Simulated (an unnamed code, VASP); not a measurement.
# How long does r²SCAN take for Na3Li5S4?

The system is a periodic cell of composition Na3Li5S4. A run at the r²SCAN level (96 atoms, 1×1×1 shifted k mesh) finished in 1.7 h in VASP, with 4 MPI ranks on an AMD EPYC 9R45 (Zen 5).

Cell: 96 atoms, space group P1, edges of 12.057 Å, angles of 90°, 18.26 Å³ per atom. Single points with forces and stress, run with VASP 6.6.1. Settings: a 1×1×1 shifted k mesh; no spin polarisation; symmetry off.

| Method | Basis | Gap (eV) | Pressure (GPa) | Largest force (eV/Å) | Wall time | Hardware | Notes |
| --- | --- | --- | --- | --- | --- | --- | --- |
| PBEsol | PAW (Li_sv, Na_pv, S), 750 eV | 3.62 | 0.0 | 0.028 | 45 min | 4 MPI ranks, Intel Xeon Platinum 8259CL (Cascade Lake) |  |
| r²SCAN | PAW (Li_sv, Na_pv, S), 830 eV | 4.33 | 0.3 | 0.070 | 1.7 h | 4 MPI ranks, AMD EPYC 9R45 (Zen 5) | also fields on a grid |

No cost ratio is given, since the runs differ in hardware and settings. The time of r²SCAN includes a first step with PBE, which took 25 min.

The cell is the same as above. Single point with forces, populations and analysis of states, run with the unnamed code. Settings: plane waves to 500 eV with PAW; a 1×1×1 shifted k mesh; no spin polarisation; symmetry off. r²SCAN result: gap 4.32 eV, largest force 0.064 eV/Å.

Each step of the r²SCAN (VASP) run was launched with `mpirun -np 4 vasp_std > vasp.out`.

Each time is the wall time of a single run on a shared host, where other jobs can slow it. Gaps are read on the k mesh, which can miss the band edges. Results belong to these settings; their convergence is not shown here.
